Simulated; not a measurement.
# HfSi at 12 levels of theory: results, times and hardware

HfSi has 2 atoms, and is taken here with a charge of +1 and with spin multiplicity 2. A run at the CCSDTQ/def2-SVP level (50 basis functions) needed 1.7 min, on one NVIDIA H100 GPU and 2 threads of an AMD EPYC 7R13 (Zen 3).

Neighbour distances: Hf–Si 2.40 Å. Single points, run with an electronic-structure code. Settings: core potential.

| Method | Basis | Energy (hartree) | Correlation energy (hartree) | Wall time | Hardware | Notes |
| --- | --- | --- | --- | --- | --- | --- |
| PBE | def2-TZVPP (98 functions) | −336.95529 | – | 45 s | 1 × NVIDIA H100 + 2 threads, AMD EPYC 7R13 (Zen 3) | unrestricted |
| r²SCAN | def2-TZVPP (98 functions) | −337.06612 | – | 65 s | 1 × NVIDIA H100 + 2 threads, AMD EPYC 7R13 (Zen 3) | unrestricted |
| HF | def2-TZVPP (98 functions) | −336.03682 | – | 34 s | 1 thread, AMD EPYC 7R13 (Zen 3) | unrestricted |
| B3LYP | def2-TZVPP (98 functions) | −337.11232 | – | 30 s | 1 × NVIDIA H100 + 2 threads, AMD EPYC 7R13 (Zen 3) | unrestricted |
| PBE0 | def2-TZVPP (98 functions) | −336.93902 | – | 17 s | 1 × NVIDIA H100 + 2 threads, AMD EPYC 7R13 (Zen 3) | unrestricted |
| ωB97M-V | def2-TZVPP (98 functions) | −336.97011 | – | 42 s | 1 × NVIDIA H100 + 2 threads, AMD EPYC 7R13 (Zen 3) | unrestricted |
| B2PLYP | def2-TZVPP (98 functions) | −336.78628 | – | 58 s | 1 × NVIDIA H100 + 2 threads, AMD EPYC 7R13 (Zen 3) | 9 frozen orbitals; unrestricted |
| RPA@PBE | def2-TZVPP (98 functions) | −336.30366 | −0.31941 | 42 s | 1 × NVIDIA H100 + 2 threads, AMD EPYC 7R13 (Zen 3) | 9 frozen orbitals; unrestricted |
| CCSD(T) | def2-TZVPP (98 functions) | −336.20357 | −0.20856 | 1.7 min | 1 × NVIDIA H100 + 2 threads, AMD EPYC 7R13 (Zen 3) | 9 frozen orbitals; restricted open-shell |
| CCSDT(Q) | def2-SVP (50 functions) | −336.06675 | −0.18558 | 63 s | 1 thread, AMD EPYC 7R13 (Zen 3) | 9 frozen orbitals; restricted open-shell |
| CCSDTQ | def2-SVP (50 functions) | −336.06674 | −0.18556 | 1.7 min | 1 × NVIDIA H100 + 2 threads, AMD EPYC 7R13 (Zen 3) | 9 frozen orbitals; restricted open-shell |

No ratio to PBE/def2-TZVPP is drawn for the higher levels, because of different hardware or settings or searches for a lower state. ⟨S²⟩ of the unrestricted determinant reaches 2.70, against 0.75 for a pure spin state. The T1 diagnostic reaches 0.059, so coupled cluster is less dependable here than usual.

Another geometry was used too. Neighbour distances: Hf–Si 2.51 Å. Single points, computed with an electronic-structure code. Settings: def2-SVP (50 functions); unrestricted; core potential. Each one ran with 1 thread of an Arm Neoverse V2.

| Method | Energy (hartree) | Correlation energy (hartree) | Wall time | Notes |
| --- | --- | --- | --- | --- |
| PBE | −336.84851 | – | 36 s |  |
| MP2 | −336.01222 | −0.08162 | 9.5 s | 9 frozen orbitals; also forces |

No ratio is drawn from the two times, since the runs differ in settings. ⟨S²⟩ of the unrestricted determinant reaches 2.71, against 0.75 for a pure spin state.

The CCSDTQ/def2-SVP run was launched with `dft run in.yaml --threads 2 --pin off --events-out ev --progress --plain --max-ram 24576MiB --backend cuda --devices 0, --max-vram 18GiB`.

Each time is the wall time of a single run on a shared host, where other jobs can slow it. Other jobs may have used the GPU too. The program was a development build of December 2026, and later builds may differ in speed. Unless noted, its times include a search for a lower state from other starts. Results belong to these settings; their convergence is not shown here.
